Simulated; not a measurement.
# CH5AlN: results and run times by method

CH5AlN has 8 atoms, and is taken here with a charge of +1 and with spin multiplicity 1. A run at the CCSD(T)/def2-TZVPP level (174 basis functions) finished in 13 s, on 2 threads of an Intel Xeon Platinum 8488C (Sapphire Rapids). Every run below took under a minute.

Neighbour distances include: Al–N 1.69 Å, C–N 1.25 Å, Al–H 1.55 Å, C–H 1.10 Å. No bond of normal length joins CH3AlN and H2, which come within 2.06 Å. Single points, run with an electronic-structure code. Settings: def2-TZVPP (174 functions). Hardware for each run: 2 threads of an Intel Xeon Platinum 8488C (Sapphire Rapids).
- PBE-D4: 1.0 s; energy −337.75915 hartree
- r²SCAN-D4: 1.8 s; energy −337.93305 hartree
- B3LYP-D4: 1.4 s; energy −338.05633 hartree
- PBE0-D4: 1.4 s; energy −337.78673 hartree, HOMO–LUMO gap 5.59 eV
- ωB97M-V: 3.7 s; energy −337.95296 hartree
- CCSD(T) (7 frozen orbitals): 13 s; energy −337.38634 hartree, correlation energy −0.48849 hartree

At the same numerical settings on the same kind of machine, r²SCAN-D4 took about 1.8 times as long as PBE-D4, ωB97M-V about 3.7 times and CCSD(T) about 13 times.

The CCSD(T) run was launched with `dft run in.yaml --threads 2 --pin off --events-out ev --progress --plain --max-ram 4352MiB`.

Each time is the wall time of a single run on a host shared with other jobs, which makes it rough. The times of the program are those of a development build of December 2026. Unless noted, its times include a search for a lower state from other starts. Results belong to these settings; their convergence is not shown here.
